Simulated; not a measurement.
C3H8Sb at 8 levels of theory: results, times and hardware

C3H8Sb has 12 atoms, and is taken here as neutral and with spin multiplicity 2. A run at the MP2/def2-SVP level (108 basis functions) finished in 1.9 s, on 1 thread of an AMD EPYC 9R45 (Zen 5). Every run below took under a minute.

Neighbour distances: C–Sb 2.12 to 2.17 Å, C–H 1.10 Å. Single points, run with an electronic-structure code. Settings: def2-SVP (108 functions); unrestricted; core potential. Each one ran with 1 thread of an AMD EPYC 9R45 (Zen 5).

Method   Energy (hartree)  Correlation energy (hartree)  Wall time  Notes
PBE      −359.03176        –                             2.2 s
SVWN5    −357.69610        –                             1.1 s
r²SCAN   −359.23153        –                             4.5 s
HF       −357.36286        –                             1.9 s
B3LYP    −359.29917        –                             3.6 s
PBE0-D4  −359.07948        –                             3.3 s
ωB97M-V  −359.08558        –                             11 s
MP2      −357.89340        −0.53054                      1.9 s      7 frozen orbitals

No ratio to PBE is drawn for the higher levels, because of different settings or searches for a lower state.

The MP2 run was launched with:
    dft run in.yaml --threads 1 --pin off --max-ram 3480MiB --events-out events.jsonl --progress --plain --runs-dir runs

Each time is the wall time of a single run on a shared host, where other jobs can slow it. The times of the program are those of a development build of December 2026. Unless noted, its times include a search for a lower state from other starts. The results hold for the settings shown, and need not be converged.
